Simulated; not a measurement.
# AlGeSiH6F: results and run times by method

AlGeSiH6F (SMILES [F][AlH2-][GeH+][SiH3]) has 10 atoms, and is taken here as neutral and with spin multiplicity 1. A run at the r²SCAN-D4/def2-SVP level (112 basis functions) needed 1.2 s, on 2 threads of an Intel Xeon 6975P-C (Granite Rapids). Every run below took under ten seconds.

Neighbour distances include: Ge–Si 2.41 Å, Al–Ge 2.49 Å, Al–F 1.65 Å, Ge–H 1.60 Å. Single points, computed with an electronic-structure code. Hardware for each run: 2 threads of an Intel Xeon 6975P-C (Granite Rapids).

| Method | Basis | Energy (hartree) | HOMO–LUMO gap (eV) | Wall time | Notes |
| --- | --- | --- | --- | --- | --- |
| r²SCAN-D4 | def2-SVP (112 functions) | −2711.78786 | 2.93 | 1.2 s | no search from other starts |
| HF | STO-3G (47 functions) | −2677.87371 | – | 0.18 s |  |

No ratio is drawn from the two times, since the runs differ in settings.

The r²SCAN-D4/def2-SVP run was launched with `dft run input.yaml --threads 2 --pin off --max-ram 4350MiB --events-out events.jsonl --progress --plain --runs-dir runs`.

Each time is the wall time of a single run on a shared host, where other jobs can slow it. The program was a development build of December 2026, and later builds may differ in speed. Unless noted, its times include a search for a lower state from other starts. Results belong to these settings; their convergence is not shown here.
